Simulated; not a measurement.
# AlGeSiH6 at 2 levels of theory: results, times and hardware

AlGeSiH6 has 9 atoms, and is taken here with a charge of +1 and with spin multiplicity 1. A run at the r²SCAN-D4/def2-SVP level (98 basis functions) took 0.88 s, on 2 threads of an Intel Xeon 6975P-C (Granite Rapids). Every run below took under ten seconds.

Neighbour distances include: Ge–Si 2.62 Å, Al–Ge 2.73 Å, Al–Si 2.51 Å, Si–H 1.49 Å. No bond of normal length joins AlGeSiH4, H and H, which come within 0.86 Å. Single points, computed with an electronic-structure code. Hardware for each run: 2 threads of an Intel Xeon 6975P-C (Granite Rapids).

| Method | Basis | Energy (hartree) | HOMO–LUMO gap (eV) | Wall time | Notes |
| --- | --- | --- | --- | --- | --- |
| r²SCAN-D4 | def2-SVP (98 functions) | −2611.63633 | 1.33 | 0.88 s | no search from other starts |
| HF | STO-3G (42 functions) | −2579.48040 | – | 0.14 s |  |

No cost ratio is given, since the runs differ in settings.

The r²SCAN-D4/def2-SVP run was launched with `dft run input.yaml --threads 2 --pin off --max-ram 4350MiB --events-out events.jsonl --progress --plain --runs-dir runs`.

Times are wall-clock times, each measured once on a shared host, where other jobs can slow it. The program was a development build of December 2026, and later builds may differ in speed. Unless noted, its times include a search for a lower state from other starts. The results hold for the settings shown, and need not be converged.
